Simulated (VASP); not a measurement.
# What PBE and r²SCAN cost for HgCd3Se4

The system is a crystal of composition HgCd3Se4. A run at the r²SCAN level (8 atoms, 12×12×4 k mesh) finished in 33 min in VASP, with 1 MPI rank on an AMD EPYC (Zen 5).

Cell: 8 atoms, space group P3m1, edges of 4.395, 4.395 and 14.346 Å, angles of 90°, 90° and 120°, 30.00 Å³ per atom. Single points with forces and stress, computed with VASP 6.6.1. Settings: a 12×12×4 k mesh; no spin polarisation.

| Method | Basis | Gap (eV) | Pressure (GPa) | Largest force (eV/Å) | Wall time | Hardware | Notes |
| --- | --- | --- | --- | --- | --- | --- | --- |
| PBE | PAW (Cd, Hg, Se), 500 eV | 0.04 | 0.2 | 0.002 | 9.0 min | 1 MPI rank, Intel Xeon |  |
| revPBE | PAW (Cd, Hg, Se), 500 eV | 0.14 | 1.6 | 0.004 | 39 min | 1 MPI rank, Intel Xeon (Emerald Rapids) | symmetry off; also fields on a grid |
| r²SCAN | PAW (Cd, Hg, Se), 550 eV | 0.41 | −1.3 | 0.014 | 33 min | 1 MPI rank, AMD EPYC (Zen 5) |  |

No ratio to PBE is drawn for r²SCAN, since the runs differ in hardware and settings. The time of r²SCAN includes a first step with PBE, which took 11 min.

Each step of the r²SCAN run was launched with `mpirun -np 1 vasp_std > vasp.out`.

Each time is the wall time of a single run on a host shared with other jobs, which makes it rough. Gaps are read on the k mesh, which can miss the band edges. The results hold for the settings shown, and need not be converged.
